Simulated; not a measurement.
# The cost of calculations on C2H3FGeLi2

C2H3FGeLi2 has 9 atoms, and is taken here as neutral and with spin multiplicity 1. A run at the r²SCAN-D4/def2-SVP level (107 basis functions) took 1.8 s, on 2 threads of an Intel Xeon at 2.7 GHz.

Neighbour distances include: Ge–C 1.95 Å, Li–Ge 2.78 Å, C–C 1.34 Å, Li–F 1.72 to 1.86 Å. Single points, computed with an electronic-structure code. Hardware for each run: 2 threads of an Intel Xeon at 2.7 GHz.

| Method | Basis | Energy (hartree) | Wall time | Notes |
| --- | --- | --- | --- | --- |
| r²SCAN-D4 | def2-SVP (107 functions) | −2269.42112 | 1.8 s | no search from other starts |
| HF | STO-3G (46 functions) | −2241.01865 | 0.45 s |  |

No ratio is drawn from the two times, since the runs differ in settings.

The r²SCAN-D4/def2-SVP run was launched with `dft run input.yaml --threads 2 --pin off --max-ram 4350MiB --events-out events.jsonl --progress --plain --runs-dir runs`.

Each time is the wall time of a single run on a host shared with other jobs, which makes it rough. The program was a development build of December 2026, and later builds may differ in speed. Unless noted, its times include a search for a lower state from other starts. The results hold for the settings shown, and need not be converged.
